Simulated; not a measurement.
# BSi2H6 at 6 levels of theory: results, times and hardware

BSi2H6 has 9 atoms, and is taken here with a charge of +1 and with spin multiplicity 1. A run at the CCSD(T)/def2-TZVPP level (199 basis functions) took 28 s, on 2 threads of an Arm Neoverse V2.

Neighbour distances: Si–Si 2.59 Å, B–Si 2.00 Å, Si–H 1.48 to 1.69 Å, B–H 1.18 Å. Single points, computed with an electronic-structure code. Settings: def2-TZVPP (199 functions). Each run used 2 threads of an Arm Neoverse V2.
- PBE-D4: 1.9 s; energy −606.75941 hartree
- r²SCAN-D4: 3.5 s; energy −607.03393 hartree
- B3LYP-D4: 2.5 s; energy −607.16919 hartree
- PBE0-D4: 2.6 s; energy −606.82726 hartree, HOMO–LUMO gap 4.60 eV
- ωB97M-V: 8.5 s; energy −607.03253 hartree
- CCSD(T) (11 frozen orbitals): 28 s; energy −606.13618 hartree, correlation energy −0.39678 hartree

With matching settings and hardware, r²SCAN-D4 took about 1.9 times as long as PBE-D4, ωB97M-V about 4.6 times and CCSD(T) about 15 times.

The CCSD(T) run was launched with `dft run in.yaml --threads 2 --pin off --events-out ev --progress --plain --max-ram 4352MiB`.

Times are wall-clock times, each measured once on a shared host, where other jobs can slow it. The times of the program are those of a development build of December 2026. Unless noted, its times include a search for a lower state from other starts. Results belong to these settings; their convergence is not shown here.
